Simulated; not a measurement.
# Timings for C3H5K: PBE0 and CCSD(T)

C3H5K has 9 atoms, and is taken here as neutral and with spin multiplicity 1. A run at the CCSD(T)/def2-TZVP level (156 basis functions) finished in 27 s, on 2 threads of an Arm Neoverse V2. Every run below took under a minute.

Neighbour distances: K–C 2.78 to 2.82 Å, C–C 1.40 Å, C–H 1.09 to 1.10 Å. Single points, computed with an electronic-structure code. Hardware for each run: 2 threads of an Arm Neoverse V2.

| Method | Basis | Energy (hartree) | Correlation energy (hartree) | HOMO–LUMO gap (eV) | Dipole (D) | Wall time | Notes |
| --- | --- | --- | --- | --- | --- | --- | --- |
| PBE0 | def2-TZVPD (192 functions) | −716.93710 | – | 2.54 | 8.05 | 5.1 s | also forces |
| CCSD(T) | def2-TZVP (156 functions) | −716.39275 | −0.73481 | – | – | 27 s | 8 frozen orbitals |

No ratio is drawn from the two times, since the runs differ in settings.

The CCSD(T)/def2-TZVP run was launched with `dft run input.yaml --threads 2 --pin off --max-ram 4350MiB --events-out events.jsonl --progress --plain --runs-dir runs`.

Times are wall-clock times, each measured once on a host shared with other jobs, which makes it rough. The program was a development build of December 2026, and later builds may differ in speed. Unless noted, its times include a search for a lower state from other starts. Results belong to these settings; their convergence is not shown here.
